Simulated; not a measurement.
# Timings for SnSiH7OCl: PBE and B3LYP

SnSiH7OCl has 11 atoms, and is taken here as neutral and with spin multiplicity 1. A geometry optimisation at the B3LYP-D4/def2-SVP level (111 basis functions) took 82 s, on 2 threads of an Arm Neoverse N1. Every run below took under five minutes.

Neighbour distances at the start include: Sn–Cl 2.40 Å, Sn–O 1.99 Å, Sn–H 1.70 to 1.71 Å, Si–H 1.47 to 1.50 Å. No bond of normal length joins SnH3OCl and SiH4, which come within 2.58 Å. Geometry optimisation, run with an electronic-structure code. Settings: def2-SVP (111 functions); core potential. B3LYP-D4 took 82 s on 2 threads of an Arm Neoverse N1. Result: energy −1043.26700 hartree, dipole 2.63 D.

Neighbour distances at the start include: Sn–Cl 2.39 Å, Sn–O 1.98 Å, Sn–H 1.72 to 1.73 Å, Si–H 1.48 to 1.51 Å. No bond of normal length joins SnH3OCl and SiH4, which come within 2.22 Å. Geometry optimisation, run with an electronic-structure code. Settings: def2-SVP (111 functions); core potential. PBE-D4 took 15 s on 4 threads of an Arm Neoverse V2. Result: energy −1042.70346 hartree, dipole 2.27 D.

The B3LYP-D4 run was launched with `dft run input.yaml --threads 2 --pin off --max-ram 3072MiB --backend cpu --events-out ev --progress --plain --runs-dir out`.

Times are wall-clock times, each measured once on a host shared with other jobs, which makes it rough. The program was a development build of December 2026, and later builds may differ in speed. Unless noted, its times include a search for a lower state from other starts. The results hold for the settings shown, and need not be converged.
